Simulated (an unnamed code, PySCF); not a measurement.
How long does CAM-B3LYP take for C3H12BPSi?

C3H12BPSi (SMILES CCC([SiH3])BP) has 18 atoms, and is taken here as neutral and with spin multiplicity 1. A TDDFT calculation at the CAM-B3LYP/def2-SVPD level (224 basis functions) finished in 31 s in PySCF, on 1 thread of an Intel Xeon 6975P-C (Granite Rapids).

Neighbour distances include: Si–C 1.93 Å, B–P 1.88 Å, C–C 1.52 to 1.53 Å, B–C 1.55 Å. Single points, run with the unnamed code. Each run used 4 threads of an Arm Neoverse V1.

Method     Basis                     Energy (hartree)  Notes
r²SCAN-D4  def2-SVP (152 functions)  −776.77076        no search from other starts
HF         STO-3G (50 functions)     −766.11904

Another geometry was used too. Neighbour distances include: Si–C 1.91 Å, B–P 1.89 Å, C–C 1.52 to 1.54 Å, B–C 1.55 Å. TDDFT calculation with polarisability, run with PySCF 2.14.0 (with in-house routines). Settings: def2-SVPD (224 functions); density fitting; continuum solvent, tetrahydrofuran. CAM-B3LYP (6 singlets) took 31 s on 1 thread of an Intel Xeon 6975P-C (Granite Rapids). Result: lowest singlet excitation 5.02 eV, HOMO–LUMO gap 8.27 eV.

The r²SCAN-D4/def2-SVP run was launched with:
    dft run input.yaml --threads 4 --pin off --max-ram 7830MiB --events-out events.jsonl --progress --plain --runs-dir runs

Times are wall-clock times, each measured once on a host shared with other jobs, which makes it rough. The unnamed code was a development build of December 2026. The results hold for the settings shown, and need not be converged.
